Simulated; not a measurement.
# How long does CCSD(T) take for C2HGeN?

C2HGeN (SMILES N#C[CH]=[Ge]) has 5 atoms, and is taken here as neutral and with spin multiplicity 1. A run at the CCSD(T)/def2-TZVPP level (155 basis functions) finished in 32 s, on 1 thread of an Arm Neoverse V1. Every run below took under a minute.

Neighbour distances: Ge–C 1.83 Å, C–N 1.17 Å, C–C 1.41 Å, C–H 1.09 Å. Single points, run with an electronic-structure code. Each one ran with 1 thread of an Arm Neoverse V1.

| Method | Basis | Energy (hartree) | Correlation energy (hartree) | HOMO–LUMO gap (eV) | Dipole (D) | Wall time | Notes |
| --- | --- | --- | --- | --- | --- | --- | --- |
| PBE0 | def2-TZVPD (174 functions) | −2208.12080 | – | 3.33 | 5.30 | 7.2 s | also forces |
| CCSD(T) | def2-TZVPP (155 functions) | −2206.87077 | −0.75893 | – | – | 32 s | 12 frozen orbitals |

No ratio is drawn from the two times, since the runs differ in settings.

Another geometry was used too. Neighbour distances: Ge–C 1.84 Å, C–N 1.15 Å, C–C 1.39 Å, C–H 1.09 Å. Single point, computed with an electronic-structure code. Settings: def2-SVP (79 functions); no search from other starts. r²SCAN-D4 took 2.1 s on 1 thread of an Arm Neoverse V1. Result: energy −2208.04531 hartree.

The CCSD(T)/def2-TZVPP run was launched with `dft run input.yaml --threads 1 --pin off --max-ram 2610MiB --events-out events.jsonl --progress --plain --runs-dir runs`.

Times are wall-clock times, each measured once on a shared host, where other jobs can slow it. The program was a development build of December 2026, and later builds may differ in speed. Unless noted, its times include a search for a lower state from other starts. Results belong to these settings; their convergence is not shown here.
